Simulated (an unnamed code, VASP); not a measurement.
# TiFe2Sn: results and run times by method

The system is a crystal of composition TiFe2Sn. A relaxation of cell and atoms at the r²SCAN level (4 atoms, 14×14×14 k mesh) needed 54 s in the unnamed code, on 1 thread of an Intel Xeon 6975P-C (Granite Rapids).

Starting cell: 4 atoms, space group Fm-3m, edges of 4.270 Å, angles of 60°, 13.76 Å³ per atom. Relaxation of cell and atoms, run with the unnamed code. Settings: plane waves to 500 eV with PAW; a 14×14×14 k mesh; no spin polarisation. r²SCAN took 54 s on 1 thread of an Intel Xeon 6975P-C (Granite Rapids). Result: relaxed volume 13.44 Å³/atom, gap 0.38 eV.

The cell is the same as at the start above. Single point, computed with VASP 6.6.1. Settings: plane waves to 600 eV with PAW (Fe, Sn_d, Ti_sv); a 6×6×6 k mesh; no spin polarisation. PBE result: no gap, pressure −0.2 GPa.

The r²SCAN run was launched with `dft run input.yaml --threads 1 --pin off --max-ram 2560MiB --backend cpu --events-out ev --progress --plain --runs-dir out`.

Times are wall-clock times, each measured once on a shared host, where other jobs can slow it. The times of the unnamed code are those of a development build of December 2026. Gaps are read on the k mesh, which can miss the band edges. Results belong to these settings; their convergence is not shown here.
